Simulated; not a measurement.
# BSiHOCl2: results and run times by method

BSiHOCl2 (SMILES Cl[Si]1(Cl)BO1) has 6 atoms, and is taken here as neutral and with spin multiplicity 1. A run at the r²SCAN-D4/def2-SVP level (87 basis functions) needed 1.3 s, on 1 thread of an Intel Xeon 6975P-C (Granite Rapids). Every run below took under ten seconds.

Neighbour distances include: Si–Cl 2.01 Å, Si–O 1.90 Å, B–Si 1.90 Å, B–O 1.29 Å. Single points, run with an electronic-structure code. Each run used 1 thread of an Intel Xeon 6975P-C (Granite Rapids).
- r²SCAN-D4 (def2-SVP, 87 functions; no search from other starts): 1.3 s; energy −1310.08683 hartree, HOMO–LUMO gap 4.27 eV
- HF (STO-3G, 38 functions): 0.18 s; energy −1293.65621 hartree

No cost ratio is given, since the runs differ in settings.

The r²SCAN-D4/def2-SVP run was launched with `dft run input.yaml --threads 1 --pin off --max-ram 2610MiB --events-out events.jsonl --progress --plain --runs-dir runs`.

Times are wall-clock times, each measured once on a host shared with other jobs, which makes it rough. The times of the program are those of a development build of December 2026. Unless noted, its times include a search for a lower state from other starts. The results hold for the settings shown, and need not be converged.
